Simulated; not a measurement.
# How long does CCSD(T) take for SiPH3O?

SiPH3O has 6 atoms, and is taken here with a charge of +1 and with spin multiplicity 2. A run at the CCSD(T)/def2-TZVPP level (157 basis functions) finished in 64 s, on 2 threads of an Arm Neoverse V1.

Neighbour distances include: Si–P 2.15 Å, P–O 1.73 Å, Si–O 1.67 Å, P–H 1.43 Å. Single points, run with an electronic-structure code. Settings: unrestricted. Each run used 2 threads of an Arm Neoverse V1.

| Method | Basis | Energy (hartree) | Correlation energy (hartree) | Wall time | Notes |
| --- | --- | --- | --- | --- | --- |
| PBE-D4 | def2-TZVPP (157 functions) | −707.20202 | – | 4.1 s |  |
| r²SCAN-D4 | def2-TZVPP (157 functions) | −707.49543 | – | 9.0 s |  |
| B3LYP-D4 | def2-TZVPP (157 functions) | −707.62789 | – | 5.0 s |  |
| PBE0-D4 | def2-TZVPP (157 functions) | −707.25128 | – | 4.8 s |  |
| ωB97M-V | def2-TZVPP (157 functions) | −707.51396 | – | 20 s |  |
| B2PLYP | def2-TZVPP (157 functions) | −707.28993 | – | 9.5 s | 11 frozen orbitals |
| MP2 | def2-QZVPP (287 functions) | −706.54964 | −0.50665 | 30 s | 11 frozen orbitals |
| CCSD(T) | def2-TZVPP (157 functions) | −706.54457 | −0.52477 | 64 s | 11 frozen orbitals |

No ratio to PBE-D4/def2-TZVPP is drawn for the higher levels, because of different settings or searches for a lower state.

Another geometry was used too. Neighbour distances include: Si–P 1.99 Å, P–O 1.75 Å, Si–O 2.12 Å, P–H 1.67 Å. The geometry need not be a minimum. Single point, computed with an electronic-structure code. Settings: pcseg-2 (140 functions); unrestricted; density fitting. RPA@HF (no frozen orbitals) took 5.5 s on 2 threads of an Arm Neoverse V1. Result: energy −706.60918 hartree, correlation energy −0.70111 hartree.

The CCSD(T)/def2-TZVPP run was launched with `dft run in.yaml --threads 2 --pin off --events-out ev --progress --plain --max-ram 4352MiB`.

Times are wall-clock times, each measured once on a shared host, where other jobs can slow it. The program was a development build of December 2026, and later builds may differ in speed. Unless noted, its times include a search for a lower state from other starts. Results belong to these settings; their convergence is not shown here.
